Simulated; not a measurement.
# Pb2Cl3 at 8 levels of theory: results, times and hardware

Pb2Cl3 has 5 atoms, and is taken here as neutral and with spin multiplicity 2. A run at the CCSD(T)/def2-SVP level (106 basis functions) took 14 s, on 4 threads of an Intel Xeon 6975P-C (Granite Rapids), building on an earlier run. Every run below took under a minute.

Neighbour distances: Pb–Cl 2.51 to 2.75 Å. Single points, computed with an electronic-structure code. Settings: unrestricted; no search from other starts; core potential; started from an earlier run. Hardware for each run: 4 threads of an Intel Xeon 6975P-C (Granite Rapids).

| Method | Basis | Energy (hartree) | Correlation energy (hartree) | Dipole (D) | Wall time | Notes |
| --- | --- | --- | --- | --- | --- | --- |
| BLYP-D4 | def2-TZVP (211 functions) | −1766.56287 | – | – | 3.0 s |  |
| PBE-D4 | def2-TZVP (211 functions) | −1766.10498 | – | 1.93 | 2.8 s | also forces |
| r²SCAN-D4 | def2-TZVP (211 functions) | −1766.68903 | – | – | 4.9 s |  |
| HF | def2-TZVP (211 functions) | −1762.41366 | – | – | 5.5 s |  |
| PBE0-D4 | def2-TZVP (211 functions) | −1766.14502 | – | – | 6.0 s |  |
| r²SCANh-D4 | def2-TZVP (211 functions) | −1766.63548 | – | – | 7.0 s |  |
| MP2 | def2-TZVP (211 functions) | −1763.74788 | −1.33423 | – | 5.5 s | 23 frozen orbitals |
| CCSD(T) | def2-SVP (106 functions) | −1762.55551 | −0.61884 | – | 14 s | 23 frozen orbitals |

No ratio to PBE-D4/def2-TZVP is drawn for the higher levels, since the runs differ in settings.

The CCSD(T)/def2-SVP run was launched with `dft run in.yaml --threads 4 --pin off --events-out ev --progress --plain --max-ram 4787MiB`.

Times are wall-clock times, each measured once on a shared host, where other jobs can slow it. The program was a development build of December 2026, and later builds may differ in speed. The results hold for the settings shown, and need not be converged.
